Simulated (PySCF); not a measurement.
# C4H7O at 2 levels of theory: results, times and hardware

C4H7O (SMILES CC=C=[O+]C) has 12 atoms, and is taken here with a charge of +1 and with spin multiplicity 1. A run at the B3LYP-D3(BJ)/def2-TZVP level (197 basis functions) needed 11 s in PySCF, on 1 thread of an Intel Xeon Platinum 8375C (Ice Lake).

Neighbour distances: C–O 1.21 to 1.44 Å, C–C 1.28 to 1.50 Å, C–H 1.08 to 1.09 Å. Single point, computed with PySCF 2.14.0 (with in-house routines). Settings: def2-TZVP (197 functions); density fitting. B3LYP-D3(BJ) took 11 s on 1 thread of an Intel Xeon Platinum 8375C (Ice Lake). Result: energy −231.61372 hartree, HOMO–LUMO gap 5.55 eV.

Another geometry was used too. Neighbour distances: C–O 1.21 to 1.49 Å, C–C 1.29 to 1.50 Å, C–H 1.10 Å. Single point, computed with PySCF 2.14.0 (with in-house routines). Settings: def2-TZVP (197 functions); density fitting. ωB97X-D3(BJ) took 7.4 s on 1 thread of an Arm Neoverse V2. Result: energy −231.68534 hartree, HOMO–LUMO gap 10.79 eV.

Times are wall-clock times, each measured once on a host shared with other jobs, which makes it rough. Results belong to these settings; their convergence is not shown here.
